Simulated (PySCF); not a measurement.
# What M06-L and ωB97X cost for YbOF

YbOF has 3 atoms, and is taken here as neutral and with spin multiplicity 1. A run at the ωB97X level (61 basis functions) finished in 2.0 s in PySCF, on 2 threads of an Arm Neoverse V1, building on an earlier run. Every run below took under ten seconds.

Neighbour distances: Yb–F 1.98 Å, Yb–O 1.80 Å. Single points with forces, run with PySCF 2.14.0. Settings: Yb lcecp-1-SVP with ECP59, O def2-SVP, F def2-SVP (61 functions); density fitting; 13 f electrons in the core, outside the multiplicity; started from an earlier run. Hardware for each run: 2 threads of an Arm Neoverse V1.
- M06-L: 2.1 s; energy −214.40655 hartree, HOMO–LUMO gap 2.85 eV, dipole 7.38 D
- ωB97X: 2.0 s; energy −214.37168 hartree, HOMO–LUMO gap 8.10 eV, dipole 7.97 D

No cost ratio is given, because of a start from an earlier run.

The ωB97X run was launched with `OMP_NUM_THREADS=2 python run.py`.

Each time is the wall time of a single run on a shared host, where other jobs can slow it. The results hold for the settings shown, and need not be converged.
